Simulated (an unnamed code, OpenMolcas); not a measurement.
C2H2AlCl: results and run times by method

C2H2AlCl (SMILES Cl[C]1=[CH][AlH]1) has 6 atoms, and is taken here as neutral and with spin multiplicity 1. A run at the CCSD(T)/def2-TZVPP level (174 basis functions) needed 26 s in the unnamed code, on 2 threads of an Arm Neoverse V1.

Neighbour distances include: C–Cl 1.72 Å, Al–C 1.86 Å, C–C 1.36 Å, Al–H 1.57 Å. Single points, computed with the unnamed code. Each one ran with 2 threads of an Arm Neoverse V1.

Method      Basis                       Energy (hartree)  Correlation energy (hartree)  HOMO–LUMO gap (eV)  Dipole (D)  Wall time  Notes
LDA         def2-TZVPP (174 functions)  −776.76311        –                             3.96                –           1.1 s
BLYP-D4     def2-TZVPP (174 functions)  −779.99997        –                             4.04                –           1.9 s
B97M-V      def2-TZVPP (174 functions)  −779.84692        –                             4.57                –           7.5 s
r²SCAN-D4   def2-TZVPP (174 functions)  −779.91359        –                             4.68                2.39        4.6 s      also forces
HSE06-D4    def2-TZVPP (174 functions)  −779.64039        –                             5.23                –           2.9 s
PBE0-D4     def2-TZVPP (174 functions)  −779.65852        –                             5.99                –           2.6 s
r²SCAN0-D4  def2-TZVPP (174 functions)  −779.89386        –                             6.38                –           4.5 s
PBE-QIDH    def2-TZVPP (174 functions)  −779.46555        –                             –                   –           4.5 s      12 frozen orbitals
MP2         def2-QZVPP (314 functions)  −778.92124        −0.61368                      –                   –           11 s       12 frozen orbitals
RPA@PBE     def2-TZVPP (174 functions)  −779.18207        −0.94457                      –                   –           4.5 s      12 frozen orbitals
CCSD(T)     def2-TZVPP (174 functions)  −778.91500        −0.63035                      –                   –           26 s       12 frozen orbitals

On like hardware and at like settings, PBE-QIDH/def2-TZVPP took about 3.9 times as long as LDA/def2-TZVPP, RPA@PBE/def2-TZVPP about 3.9 times and CCSD(T)/def2-TZVPP about 22 times. No ratio to LDA/def2-TZVPP is drawn for r²SCAN-D4/def2-TZVPP or MP2/def2-QZVPP, since the runs differ in settings.

Another geometry was used too. Neighbour distances include: C–Cl 1.74 Å, Al–C 1.93 to 1.95 Å, C–C 1.39 Å, Al–H 1.56 Å. Single points, computed with OpenMolcas 26.06. Each one ran with 1 thread of an Arm Neoverse V2.

Method   Basis                      Energy (hartree)  Correlation energy (hartree)  HOMO–LUMO gap (eV)  Dipole (D)  Notes
SVWN5    def2-TZVP (148 functions)  −776.77039        –                             3.86                2.64        also forces
r²SCAN   6-311+G** (116 functions)  −779.88947        –                             4.58                3.00        also forces
HF       6-311+G** (116 functions)  −778.25916        –                             10.60               3.69        also forces
PBE0     def2-SVP (74 functions)    −779.31946        –                             5.91                2.71        also forces
CCSD(T)  ANO-S-VDZP (74 functions)  −778.76567        −0.51069                      –                   –           12 frozen orbitals; Cholesky decomposition

No ratio to SVWN5/def2-TZVP is drawn for r²SCAN/6-311+G**, PBE0/def2-SVP or CCSD(T)/ANO-S-VDZP, since the runs differ in settings.

Neighbour distances at the start include: C–Cl 1.74 Å, Al–C 1.88 to 1.89 Å, C–C 1.38 Å, Al–H 1.58 Å. Geometry optimisations, run with the unnamed code.

Method     Basis                      Energy (hartree)  Dipole (D)  Wall time  Hardware
r²SCAN-D4  def2-SVP (74 functions)    −779.58412        2.32        12 s       1 thread, Intel Xeon 6975P-C (Granite Rapids)
PBE0-D4    def2-TZVP (148 functions)  −779.65787        2.47        21 s       2 threads, Arm Neoverse V1

No cost ratio is given, since the runs differ in hardware and settings.

The CCSD(T)/def2-TZVPP run was launched with:
    dft run in.yaml --threads 2 --pin off --events-out ev --progress --plain --max-ram 4352MiB

Times are wall-clock times, each measured once on a shared host, where other jobs can slow it. The unnamed code was a development build of December 2026, and later builds may differ in speed. Unless noted, its times include a search for a lower state from other starts. Results belong to these settings; their convergence is not shown here.
